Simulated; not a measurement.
How long does PBE0 take for B8P7H24?

B8P7H24 has 39 atoms, and is taken here with a charge of −1 and with spin multiplicity 3, which need not be its ground state. A run at the PBE0-D4/def2-TZVP level (651 basis functions) took 15 s, on one NVIDIA H100 GPU and 2 threads of an AMD EPYC 7R13 (Zen 3).

Neighbour distances: B–P 1.94 to 1.98 Å, P–H 1.42 Å, B–H 1.22 Å. Single points, computed with an electronic-structure code. Settings: def2-TZVP (651 functions); unrestricted; no search from other starts; density fitting. Each one ran with one NVIDIA H100 GPU and 2 threads of an AMD EPYC 7R13 (Zen 3).

Method   Energy (hartree)  Wall time  Notes
PBE-D4   −2601.56873       23 s       started from an earlier run
PBE0-D4  −2601.83400       15 s

No cost ratio is given, since the runs differ in settings. The highest filled level lies above zero in at least one run, where the extra charge is then held only by the finite basis. A busy host probably lengthened the run of PBE-D4.

The PBE0-D4 run was launched with:
    dft run in.yaml --threads 2 --pin off --events-out ev --progress --plain --max-ram 32768MiB --backend cuda --devices 0, --max-vram 18GiB

Each time is the wall time of a single run on a host shared with other jobs, which makes it rough. Other jobs may have used the GPU too. The times of the program are those of a development build of December 2026. Results belong to these settings; their convergence is not shown here.
